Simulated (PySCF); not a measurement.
# The cost of calculations on C3H12GeO2Si2

C3H12GeO2Si2 (SMILES C[SiH]([GeH3])O[SiH](C)C=O) has 20 atoms, and is taken here as neutral and with spin multiplicity 1. A run at the B3LYP/def2-SVP level (198 basis functions) took 16 s in PySCF, on 1 thread of an Arm Neoverse V2. Every run below took under a minute.

Neighbour distances include: Ge–Si 2.33 Å, Si–O 1.61 to 1.65 Å, Si–C 1.89 to 1.92 Å, C–O 1.21 Å. Single point, run with PySCF 2.14.0 (with in-house routines). Settings: def2-SVP (198 functions); density fitting. B3LYP took 16 s on 1 thread of an Arm Neoverse V2. Result: energy −2927.48621 hartree, HOMO–LUMO gap 4.84 eV, dipole 3.46 D.

Another geometry was used too. Neighbour distances include: Ge–Si 2.37 Å, Si–O 1.62 to 1.70 Å, Si–C 1.90 to 1.95 Å, C–O 1.23 Å. Single point, computed with PySCF 2.14.0 (with in-house routines). Settings: def2-SVP (198 functions); density fitting. r²SCAN took 37 s on 1 thread of an Arm Neoverse V2. Result: energy −2927.18896 hartree, HOMO–LUMO gap 3.04 eV, dipole 4.05 D.

Each time is the wall time of a single run on a host shared with other jobs, which makes it rough. The results hold for the settings shown, and need not be converged.
